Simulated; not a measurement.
# What HF and r²SCAN cost for C5H8SeSi

C5H8SeSi (SMILES [SiH3]C#CC1C[Se]C1) has 15 atoms, and is taken here as neutral and with spin multiplicity 1. A run at the r²SCAN-D4/def2-SVP level (160 basis functions) took 2.9 s, on 4 threads of an Arm Neoverse V1. Every run below took under ten seconds.

Neighbour distances include: C–Se 1.98 Å, Si–C 1.85 Å, C–C 1.21 to 1.54 Å, Si–H 1.46 to 1.47 Å. Single points, computed with an electronic-structure code. Hardware for each run: 4 threads of an Arm Neoverse V1.

| Method | Basis | Energy (hartree) | Wall time | Notes |
| --- | --- | --- | --- | --- |
| r²SCAN-D4 | def2-SVP (160 functions) | −2885.62517 | 2.9 s | no search from other starts |
| HF | STO-3G (60 functions) | −2850.78370 | 0.46 s |  |

No ratio is drawn from the two times, since the runs differ in settings.

The r²SCAN-D4/def2-SVP run was launched with `dft run input.yaml --threads 4 --pin off --max-ram 7830MiB --events-out events.jsonl --progress --plain --runs-dir runs`.

Each time is the wall time of a single run on a shared host, where other jobs can slow it. The times of the program are those of a development build of December 2026. Unless noted, its times include a search for a lower state from other starts. The results hold for the settings shown, and need not be converged.
